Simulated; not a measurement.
C5H3GeO5W at 3 levels of theory: results, times and hardware

C5H3GeO5W has 15 atoms, and is taken here as neutral and with spin multiplicity 2. A run at the PBE0-D4/def2-SVP level (219 basis functions) finished in 27 s, on 4 threads of an Intel Xeon Platinum 8124M.

Neighbour distances: W–Ge 2.72 Å, W–C 2.01 to 2.05 Å, C–O 1.17 to 1.18 Å, Ge–H 1.58 Å. Single points, computed with an electronic-structure code. Settings: def2-SVP (219 functions); unrestricted; no search from other starts; core potential. Each run used 4 threads of an Intel Xeon Platinum 8124M.

Method     Energy (hartree)  Wall time  Notes
PBE-D4     −2711.09492       16 s       started from an earlier run
r²SCAN-D4  −2711.68311       33 s       started from an earlier run
PBE0-D4    −2711.04349       27 s

No ratio to PBE-D4 is drawn for r²SCAN-D4 or PBE0-D4, because of different settings or a start from an earlier run.

The PBE0-D4 run was launched with:
    dft run in.yaml --threads 4 --pin off --events-out ev --progress --plain --max-ram 6963MiB

Times are wall-clock times, each measured once on a shared host, where other jobs can slow it. The times of the program are those of a development build of December 2026. Results belong to these settings; their convergence is not shown here.
